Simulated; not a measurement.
# What PBE and HSE06 cost for Al48NO72

The system is a supercell of composition Al48NO72 with a charge of −1 per cell. A run at the HSE06 level (121 atoms, 1×1×1 shifted k mesh) took 22 s, on one NVIDIA GB200 GPU and 8 threads of an Arm Neoverse V2. Every run below took under a minute.

Cell: 121 atoms, edges of 9.548, 9.548 and 13.014 Å, angles of 90°, 90° and 120°, 8.49 Å³ per atom. Single points with forces, populations and analysis of states, computed with an electronic-structure code. Settings: a 1×1×1 shifted k mesh; no spin polarisation; symmetry off.

| Method | Basis | Gap (eV) | Largest force (eV/Å) | Wall time | Hardware |
| --- | --- | --- | --- | --- | --- |
| LDA | PAW, 420 eV | 4.45 | 0.364 | 8.2 s | 1 × NVIDIA H100 + 4 threads, AMD EPYC 7R13 (Zen 3) |
| PBE | PAW, 420 eV | 4.52 | 0.220 | 9.3 s | 1 × NVIDIA H100 + 4 threads, AMD EPYC 7R13 (Zen 3) |
| r²SCAN | PAW, 500 eV | 5.26 | 0.305 | 11 s | 1 × NVIDIA H100 + 4 threads, AMD EPYC 7R13 (Zen 3) |
| HSE06 | PAW, 420 eV | 6.31 | 0.534 | 22 s | 1 × NVIDIA GB200 + 8 threads, Arm Neoverse V2 |
| PBE0 | PAW, 420 eV | 7.09 | 0.542 | 52 s | 1 × NVIDIA H100 + 4 threads, AMD EPYC 7R13 (Zen 3) |

No ratio to PBE is drawn for r²SCAN, HSE06 or PBE0, because of different hardware or settings or a GPU on a shared host. The gap is 1.79 eV wider with HSE06 than with PBE.

The HSE06 run was launched with `dft run in.yaml --threads 8 --pin off --max-ram 118750MiB --runs-dir r --events-out ev --progress --plain --backend cuda --devices 0, --max-vram 170GiB`.

Each time is the wall time of a single run on a shared host, where other jobs can slow it. Other jobs may have used the GPU too. The times of the program are those of a development build of December 2026. Gaps lie between the cell's highest filled and lowest empty level on the k mesh. The 1×1×1 mesh is coarse, and a denser one would cost more. The results hold for the settings shown, and need not be converged.
